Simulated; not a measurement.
# What PBE and r²SCAN cost for CdSiO3

The system is a crystal of composition CdSiO3. A run at the r²SCAN level (10 atoms, 6×6×6 k mesh) took 11 s, on 2 threads of an Arm Neoverse V2. Every run below took under a minute.

Cell: 10 atoms, space group R-3c, edges of 5.064 Å, angles of 59.9°, 9.17 Å³ per atom. Single points with forces, stress and bands on a path, computed with an electronic-structure code. Settings: a 6×6×6 k mesh; no spin polarisation. Each one ran with 2 threads of an Arm Neoverse V2.
- PBE (plane waves to 420 eV with PAW): 4.4 s; gap 2.69 eV, pressure 8.2 GPa, largest force 0.082 eV/Å
- r²SCAN (plane waves to 500 eV with PAW): 11 s; gap 3.38 eV, pressure 0.0 GPa, largest force 0.000 eV/Å

No ratio is drawn from the two times, since the runs differ in settings.

The r²SCAN run was launched with `dft run input.yaml --threads 2 --pin off --max-ram 3686MiB --backend cpu --events-out ev --progress --plain --runs-dir out`.

Times are wall-clock times, each measured once on a host shared with other jobs, which makes it rough. The program was a development build of December 2026, and later builds may differ in speed. Gaps are read on the k mesh, which can miss the band edges. The results hold for the settings shown, and need not be converged.
